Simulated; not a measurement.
How long does CCSD(T) take for WN2H2Br2?

WN2H2Br2 has 7 atoms, and is taken here as neutral and with spin multiplicity 1. A run at the CCSD(T)/def2-SVP level (134 basis functions) took 7.5 s, on one NVIDIA H100 GPU and 2 threads of an AMD EPYC 7R13 (Zen 3), building on an earlier run. Every run below took under ten seconds.

Neighbour distances: W–Br 2.45 Å, W–N 1.76 Å, N–H 1.02 Å. Single points, run with an electronic-structure code. Settings: no search from other starts; core potential; started from an earlier run.

Method        Basis                      Energy (hartree)  Correlation energy (hartree)  HOMO–LUMO gap (eV)  Dipole (D)  Wall time  Hardware                                            Notes
LDA           def2-TZVP (210 functions)  −5318.24436       –                             3.40                –           1.9 s      2 threads, AMD EPYC 7R13 (Zen 3)
PBE-D4        def2-TZVP (210 functions)  −5325.50147       –                             3.46                2.58        4.3 s      2 threads, AMD EPYC 7R13 (Zen 3)                    also forces
r²SCAN-D4     def2-TZVP (210 functions)  −5326.29477       –                             3.82                –           7.0 s      2 threads, AMD EPYC 7R13 (Zen 3)
CAM-B3LYP-D4  def2-TZVP (210 functions)  −5326.48186       –                             7.72                –           7.5 s      2 threads, AMD EPYC 7R13 (Zen 3)
PBE0-D4       def2-TZVP (210 functions)  −5325.60574       –                             5.43                –           6.5 s      2 threads, AMD EPYC 7R13 (Zen 3)
r²SCANh-D4    def2-TZVP (210 functions)  −5326.25441       –                             4.56                –           9.5 s      2 threads, AMD EPYC 7R13 (Zen 3)
MP2           def2-TZVP (210 functions)  −5322.88156       −1.42750                      –                   –           6.5 s      2 threads, AMD EPYC 7R13 (Zen 3)                    20 frozen orbitals
RPA@PBE       def2-TZVP (210 functions)  −5323.36984       −1.99991                      –                   –           8.5 s      2 threads, AMD EPYC 7R13 (Zen 3)                    20 frozen orbitals
CCSD(T)       def2-SVP (134 functions)   −5321.86446       −1.20111                      –                   –           7.5 s      1 × NVIDIA H100 + 2 threads, AMD EPYC 7R13 (Zen 3)  20 frozen orbitals

No ratio to PBE-D4/def2-TZVP is drawn for the higher levels, since the runs differ in hardware or settings.

The CCSD(T)/def2-SVP run was launched with:
    dft run in.yaml --threads 2 --pin off --events-out ev --progress --plain --max-ram 22528MiB --backend cuda --devices 0, --max-vram 18GiB

Each time is the wall time of a single run on a shared host, where other jobs can slow it. Other jobs may have used the GPU too. The program was a development build of December 2026, and later builds may differ in speed. Results belong to these settings; their convergence is not shown here.
